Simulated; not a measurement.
# Ga2Cl3 at 3 levels of theory: results, times and hardware

Ga2Cl3 has 5 atoms, and is taken here with a charge of +1 and with spin multiplicity 1. A run at the PBE0-D4/def2-TZVP level (207 basis functions) finished in 5.5 s, on 4 threads of an Arm Neoverse V1.

Neighbour distances: Ga–Ga 2.53 Å, Ga–Cl 2.16 to 2.17 Å. Single points, run with an electronic-structure code. Settings: def2-TZVP (207 functions); no search from other starts. Each one ran with 4 threads of an Arm Neoverse V1.
- PBE-D4 (started from an earlier run): 2.2 s; energy −5229.08810 hartree, HOMO–LUMO gap 1.76 eV
- r²SCAN-D4 (started from an earlier run): 7.0 s; energy −5230.10676 hartree, HOMO–LUMO gap 2.03 eV
- PBE0-D4: 5.5 s; energy −5229.26423 hartree, HOMO–LUMO gap 3.64 eV

No ratio to PBE-D4 is drawn for r²SCAN-D4 or PBE0-D4, because of different settings or a start from an earlier run.

The PBE0-D4 run was launched with `dft run in.yaml --threads 4 --pin off --events-out ev --progress --plain --max-ram 8704MiB`.

Times are wall-clock times, each measured once on a shared host, where other jobs can slow it. The times of the program are those of a development build of December 2026. The results hold for the settings shown, and need not be converged.
